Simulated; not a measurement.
Al47N48 at 3 levels of theory: results, times and hardware

The system is a supercell of composition Al47N48 with a charge of −3 per cell. A run at the HSE06 level (95 atoms, 1×1×1 shifted k mesh) took 28 s, on one NVIDIA H100 GPU and 4 threads of an AMD EPYC 7R13 (Zen 3), building on an earlier run. Every run below took under a minute.

Cell: 95 atoms, edges of 10.843, 10.843 and 10.036 Å, angles of 90°, 90° and 120°, 10.76 Å³ per atom. Single points with forces, run with an electronic-structure code. Settings: no spin polarisation. Each run used one NVIDIA H100 GPU and 4 threads of an AMD EPYC 7R13 (Zen 3).

Method  Basis        k mesh         Gap (eV)  Largest force (eV/Å)  Wall time  Notes
PBE     PAW, 420 eV  2×2×2 shifted  3.39      0.016                 5.5 s      started from an earlier run; also populations and analysis of states
r²SCAN  PAW, 500 eV  1×1×1 shifted  4.39      0.207                 3.4 s
HSE06   PAW, 420 eV  1×1×1 shifted  5.17      0.237                 28 s       started from an earlier run; also populations and analysis of states

No ratio to PBE is drawn for r²SCAN or HSE06, since the runs differ in settings.

Each time is the wall time of a single run on a host shared with other jobs, which makes it rough. Other jobs may have used the GPU too. The program was a development build of December 2026, and later builds may differ in speed. Gaps lie between the cell's highest filled and lowest empty level on the k mesh. The results hold for the settings shown, and need not be converged.
